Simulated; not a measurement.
PoBr2 at 3 levels of theory: results, times and hardware

The system is a crystal of composition PoBr2. A run at the r²SCAN level (3 atoms, 8×8×8 k mesh) finished in 6.6 s, on 2 threads of an Arm Neoverse V2.

Cell: 3 atoms, space group Fm-3m, edges of 5.261 Å, angles of 60°, 34.32 Å³ per atom. Single points with forces, stress and populations, run with an electronic-structure code. Settings: plane waves to 600 eV with PAW; an 8×8×8 k mesh; no spin polarisation. Hardware for each run: 2 threads of an Arm Neoverse V2.

Method  Gap (eV)  Pressure (GPa)  Wall time  Notes
LDA     none      −3.3            2.9 s
PBEsol  none      −2.1            3.0 s
r²SCAN  none      −0.6            6.6 s      also fields on a grid

No ratio to LDA is drawn for r²SCAN, since the runs differ in settings.

The r²SCAN run was launched with:
    dft run input.yaml --threads 2 --pin off --max-ram 3072MiB --backend cpu --events-out ev --progress --plain --runs-dir out

Each time is the wall time of a single run on a host shared with other jobs, which makes it rough. The times of the program are those of a development build of December 2026. Results belong to these settings; their convergence is not shown here.
